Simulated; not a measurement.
# Timings for La2RhP3: PBEsol and r²SCAN

The system is a crystal of composition La2RhP3. A relaxation of cell and atoms at the r²SCAN+rVV10 level (6 atoms, 6×6×6 k mesh) took 93 s, on 2 threads of an Arm Neoverse V1. Every run below took under five minutes.

Starting cell: 6 atoms, space group R-3m, edges of 5.152 Å, angles of 66.7°, 18.44 Å³ per atom. Relaxation of cell and atoms, run with an electronic-structure code. Settings: plane waves to 500 eV with PAW; a 6×6×6 k mesh; no spin polarisation. r²SCAN+rVV10 took 93 s on 2 threads of an Arm Neoverse V1. Result: relaxed volume 19.19 Å³/atom, no gap.

Starting cell: 6 atoms, space group R-3m, edges of 5.723 Å, angles of 65.1°, 24.56 Å³ per atom. Relaxation of cell and atoms, computed with an electronic-structure code. Further output: fields on a grid. Settings: plane waves to 420 eV with PAW; a 4×4×4 k mesh; no spin polarisation. PBEsol took 21 s on 2 threads of an Arm Neoverse V1. Result: relaxed volume 18.44 Å³/atom, no gap.

The r²SCAN+rVV10 run was launched with `dft run input.yaml --threads 2 --pin off --max-ram 2211MiB --backend cpu --events-out ev --progress --plain --runs-dir out`.

Each time is the wall time of a single run on a host shared with other jobs, which makes it rough. The program was a development build of December 2026, and later builds may differ in speed. The results hold for the settings shown, and need not be converged.
